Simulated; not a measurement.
# How long does CCSD(T) take for GaHSeF2?

GaHSeF2 (SMILES [F][Ga]([F])[SeH]) has 5 atoms, and is taken here as neutral and with spin multiplicity 1. A run at the CCSD(T)/def2-QZVPP level (322 basis functions) took 12 s, on one NVIDIA H100 GPU and 2 threads of an AMD EPYC 7R13 (Zen 3). Every run below took under a minute.

Neighbour distances: Ga–Se 2.29 Å, Ga–F 1.74 Å, Se–H 1.47 Å. Single points, run with an electronic-structure code.

| Method | Basis | Energy (hartree) | Correlation energy (hartree) | HOMO–LUMO gap (eV) | Dipole (D) | Wall time | Hardware | Notes |
| --- | --- | --- | --- | --- | --- | --- | --- | --- |
| LDA | def2-TZVPP (172 functions) | −4519.19922 | – | 4.16 | – | 1.7 s | 2 threads, AMD EPYC 7R13 (Zen 3) |  |
| revPBE-D4 | def2-TZVPP (172 functions) | −4526.51332 | – | 4.39 | – | 2.0 s | 2 threads, AMD EPYC 7R13 (Zen 3) |  |
| B97M-V | def2-TZVPP (172 functions) | −4526.03252 | – | 4.85 | – | 8.0 s | 2 threads, AMD EPYC 7R13 (Zen 3) |  |
| r²SCAN-D4 | def2-TZVPP (172 functions) | −4526.81571 | – | 4.90 | 2.44 | 4.6 s | 2 threads, AMD EPYC 7R13 (Zen 3) | also forces |
| BHLYP-D4 | def2-TZVPP (172 functions) | −4526.81015 | – | 8.30 | – | 4.1 s | 2 threads, AMD EPYC 7R13 (Zen 3) |  |
| HSE06-D4 | def2-TZVPP (172 functions) | −4526.18521 | – | 5.66 | – | 4.1 s | 2 threads, AMD EPYC 7R13 (Zen 3) |  |
| PBE0-D4 | def2-TZVPP (172 functions) | −4526.19046 | – | 6.42 | – | 3.5 s | 2 threads, AMD EPYC 7R13 (Zen 3) |  |
| B2PLYP | def2-TZVPP (172 functions) | −4526.07234 | – | – | – | 6.0 s | 2 threads, AMD EPYC 7R13 (Zen 3) | 20 frozen orbitals |
| RPA@PBE | def2-TZVPP (172 functions) | −4524.17237 | −1.47436 | – | – | 5.5 s | 2 threads, AMD EPYC 7R13 (Zen 3) | 20 frozen orbitals |
| CCSD(T) | def2-TZVPP (172 functions) | −4523.80113 | −1.02317 | – | – | 6.0 s | 1 × NVIDIA H100 + 2 threads, AMD EPYC 7R13 (Zen 3) | 20 frozen orbitals |
| CCSD(T) | def2-QZVPP (322 functions) | −4524.46406 | −1.58848 | – | – | 12 s | 1 × NVIDIA H100 + 2 threads, AMD EPYC 7R13 (Zen 3) | 20 frozen orbitals |

With matching settings and hardware, B97M-V/def2-TZVPP took about 4.1 times as long as revPBE-D4/def2-TZVPP, PBE0-D4/def2-TZVPP about 1.8 times and B2PLYP/def2-TZVPP about 3.1 times. No ratio to revPBE-D4/def2-TZVPP is drawn for some of the others, because of different hardware or settings or possibly different loads on the hosts.

The CCSD(T)/def2-QZVPP run was launched with `dft run in.yaml --threads 2 --pin off --events-out ev --progress --plain --max-ram 32768MiB --backend cuda --devices 0, --max-vram 18GiB`.

Times are wall-clock times, each measured once on a shared host, where other jobs can slow it. Other jobs may have used the GPU too. The program was a development build of December 2026, and later builds may differ in speed. Unless noted, its times include a search for a lower state from other starts. The results hold for the settings shown, and need not be converged.
